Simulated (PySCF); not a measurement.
# How long does PBE0 take for CH6N2O?

CH6N2O (SMILES N.N.[C-]#[O+]) has 10 atoms, and is taken here as neutral and with spin multiplicity 1. An NMR calculation at the PBE0/pcSseg-2 level (228 basis functions) needed 21 s in PySCF, on 1 thread of an Arm Neoverse V1.

Neighbour distances: C–O 1.13 Å, N–H 1.02 Å. No bond of normal length joins CO, NH3 and NH3, which come within 2.20 Å. TDDFT calculation with polarisability, computed with PySCF 2.14.0 (with in-house routines). Settings: def2-SVPD (131 functions); density fitting. CAM-B3LYP (6 singlets and 2 triplets) took 11 s on 1 thread of an Arm Neoverse V1. Result: lowest singlet excitation 6.27 eV, HOMO–LUMO gap 8.94 eV.

The geometry is the same as above. NMR calculation with field gradients, run with PySCF 2.14.0 (with in-house routines). Settings: pcSseg-2 (228 functions); density fitting. PBE0 took 21 s on 1 thread of an Arm Neoverse V1. Result: mean C shielding −20.8 ppm, mean H shielding 30.82 ppm, HOMO–LUMO gap 6.25 eV.

Each time is the wall time of a single run on a shared host, where other jobs can slow it. Results belong to these settings; their convergence is not shown here.
